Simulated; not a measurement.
# The cost of calculations on Al4Te5

Al4Te5 has 9 atoms, and is taken here as neutral and with spin multiplicity 1. A run at the RPA@PBE/def2-SVP level (202 basis functions) finished in 14 s, on 4 threads of an Arm Neoverse V2, building on an earlier run.

Neighbour distances: Al–Te 2.50 to 2.74 Å, Al–Al 2.59 to 2.80 Å. Single points, computed with an electronic-structure code. Settings: no search from other starts. Each run used 4 threads of an Arm Neoverse V2.

| Method | Basis | Energy (hartree) | Correlation energy (hartree) | HOMO–LUMO gap (eV) | Wall time | Notes |
| --- | --- | --- | --- | --- | --- | --- |
| PBE-D4 | def2-SVP (202 functions) | −2309.38231 | – | 1.69 | 4.4 s | core potential; started from an earlier run |
| r²SCAN-D4 | def2-TZVP (398 functions) | −2310.74423 | – | 1.93 | 29 s | core potential; started from an earlier run |
| HF | STO-3G (171 functions) | −33692.19278 | – | 8.30 | 8.0 s |  |
| PBE0-D4 | def2-SVP (202 functions) | −2309.56379 | – | 3.08 | 9.5 s | core potential; started from an earlier run |
| MP2 | def2-SVP (202 functions) | −2303.54123 | −0.82922 | – | 9.5 s | 40 frozen orbitals; core potential; started from an earlier run |
| RPA@PBE | def2-SVP (202 functions) | −2303.91980 | −1.30052 | – | 14 s | 40 frozen orbitals; core potential; started from an earlier run |

No ratio to PBE-D4/def2-SVP is drawn for the higher levels, because of different settings or a start from an earlier run.

The RPA@PBE/def2-SVP run was launched with `dft run in.yaml --threads 4 --pin off --events-out ev --progress --plain --max-ram 6963MiB`.

Times are wall-clock times, each measured once on a host shared with other jobs, which makes it rough. The times of the program are those of a development build of December 2026. The results hold for the settings shown, and need not be converged.
